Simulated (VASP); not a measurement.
# How long does r²SCAN take for K3Li?

The system is a crystal of composition K3Li. A relaxation of cell and atoms at the r²SCAN level (4 atoms, 8×8×8 k mesh) finished in 40 min in VASP, with 1 MPI rank on an AMD EPYC (Zen 5).

Starting cell: 4 atoms, space group Fm-3m, edges of 6.854 Å, angles of 60°, 56.92 Å³ per atom. Relaxations of cell and atoms, run with VASP 6.6.1. Settings: no spin polarisation.
- LDA (plane waves to 750 eV with PAW (K_sv, Li_sv); 4×4×4 mesh): 3.8 min with 1 MPI rank on an Intel Xeon; relaxed volume 51.31 Å³/atom, no gap
- r²SCAN (plane waves to 600 eV with PAW (K_sv, Li_sv); 8×8×8 mesh): 40 min with 1 MPI rank on an AMD EPYC (Zen 5); relaxed volume 58.90 Å³/atom, no gap

No ratio is drawn from the two times, since the runs differ in hardware and settings. The time of r²SCAN includes a first step with PBE, which took 92 s.

Each step of the r²SCAN run was launched with `mpirun -np 1 vasp_std > vasp.out`.

Times are wall-clock times, each measured once on a host shared with other jobs, which makes it rough. The results hold for the settings shown, and need not be converged.
